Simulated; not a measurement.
# BSiH4S: results and run times by method

BSiH4S has 7 atoms, and is taken here as neutral and with spin multiplicity 2. A geometry optimisation at the PBE0-D4/def2-TZVP level (129 basis functions) needed 4.3 min, on 2 threads of an Arm Neoverse V1. Every run below took under five minutes.

Neighbour distances at the start: Si–S 2.25 Å, B–S 1.89 Å, S–H 1.42 Å, Si–H 1.50 Å. Geometry optimisation, computed with an electronic-structure code. Settings: def2-TZVP (129 functions); unrestricted. PBE0-D4 took 4.3 min on 2 threads of an Arm Neoverse V1. Result: energy −714.60786 hartree, dipole 1.70 D.

Neighbour distances at the start: Si–S 2.17 Å, B–S 1.75 Å, S–H 1.36 Å, Si–H 1.48 to 1.49 Å. Geometry optimisation, run with an electronic-structure code. Settings: def2-SVP (70 functions); unrestricted. PBE-D4 took 76 s on 2 threads of an Arm Neoverse N1. Result: energy −714.26910 hartree, dipole 1.77 D.

The PBE0-D4/def2-TZVP run was launched with `dft run in.yaml --threads 2 --pin off --events-out ev --progress --plain --max-ram 4352MiB`.

Times are wall-clock times, each measured once on a shared host, where other jobs can slow it. The times of the program are those of a development build of December 2026. Unless noted, its times include a search for a lower state from other starts. The results hold for the settings shown, and need not be converged.
